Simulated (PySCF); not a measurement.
# What KT2 and PBE0 cost for C5H10O2S

C5H10O2S (SMILES O=S1CCCCC1O) has 18 atoms, and is taken here as neutral and with spin multiplicity 1. An NMR calculation at the PBE0/pcSseg-1 level (193 basis functions) took 51 s in PySCF, on 1 thread of an Arm Neoverse N1.

Neighbour distances include: S–O 1.47 Å, C–S 1.85 to 1.88 Å, C–O 1.39 Å, C–C 1.51 to 1.53 Å. NMR calculations, run with PySCF 2.14.0 (with in-house routines). Settings: pcSseg-1 (193 functions); density fitting. Each one ran with 1 thread of an Arm Neoverse N1.
- KT2 (continuum solvent, chloroform): 56 s; mean C shielding 140.5 ppm, mean H shielding 29.20 ppm, HOMO–LUMO gap 5.25 eV
- PBE0: 51 s; mean C shielding 142.9 ppm, mean H shielding 29.49 ppm, HOMO–LUMO gap 7.45 eV

No cost ratio is given, since the runs differ in settings.

Times are wall-clock times, each measured once on a shared host, where other jobs can slow it. Results belong to these settings; their convergence is not shown here.
